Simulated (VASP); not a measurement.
What PBEsol and HSE06 cost for K4MgZn3F12

The system is a periodic cell of composition K4MgZn3F12. A run at the HSE06 level (40 atoms, 1×1×1 k mesh) finished in 14 min in VASP, with 1 MPI rank on an Intel Xeon Platinum 8375C (Ice Lake).

Cell: 40 atoms, edges of 8.077 Å, angles of 90°, 13.17 Å³ per atom. Single points with forces and stress, run with VASP 6.6.1. Settings: plane waves to 520 eV with PAW (F, K_sv, Mg, Zn); no spin polarisation.

Method  k mesh         Gap (eV)  Pressure (GPa)  Largest force (eV/Å)  Wall time  Hardware                                               Notes
PBEsol  1×1×1 shifted  5.12      0.2             0.078                 20 min     1 MPI rank, Intel Xeon Platinum 8259CL (Cascade Lake)  symmetry off
HSE06   1×1×1          6.62      1.6             0.168                 14 min     1 MPI rank, Intel Xeon Platinum 8375C (Ice Lake)       PRECFOCK = Fast

No cost ratio is given, since the runs differ in hardware and settings. The time of HSE06 includes a first step with PBE, which took 2.4 min.

Each step of the HSE06 run was launched with:
    mpirun -np 1 vasp_gam > vasp.out

Times are wall-clock times, each measured once on a shared host, where other jobs can slow it. Gaps are read on the k mesh, which can miss the band edges. The 1×1×1 mesh is coarse, and a denser one would cost more. Results belong to these settings; their convergence is not shown here.
